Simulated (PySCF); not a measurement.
# What PBE and B3LYP cost for C6H5F

C6H5F (SMILES CC#CC1=C(F)C1) has 12 atoms, and is taken here as neutral and with spin multiplicity 1. An NMR calculation at the B3LYP/pcSseg-1 level (144 basis functions) took 13 s in PySCF, on 1 thread of an Arm Neoverse V1.

Neighbour distances: C–F 1.30 Å, C–C 1.22 to 1.56 Å, C–H 1.10 Å. NMR calculations, run with PySCF 2.14.0 (with in-house routines). Settings: pcSseg-1 (144 functions); density fitting. Each run used 1 thread of an Arm Neoverse V1.

| Method | Mean C shielding (ppm) | Mean H shielding (ppm) | HOMO–LUMO gap (eV) | Wall time |
| --- | --- | --- | --- | --- |
| BLYP | 106.3 | 29.16 | 3.99 | 18 s |
| PBE | 110.8 | 29.00 | 4.00 | 21 s |
| B3LYP | 109.8 | 29.20 | 5.57 | 13 s |
| PBE0 | 114.8 | 29.09 | 5.97 | 17 s |
| mPW1PW91 | 113.9 | 29.14 | 5.98 | 13 s |

On like hardware and at like settings, PBE0 took about 0.82 times as long as PBE. A ratio under one can come from fewer iterations or a quieter host.

Each time is the wall time of a single run on a host shared with other jobs, which makes it rough. The results hold for the settings shown, and need not be converged.
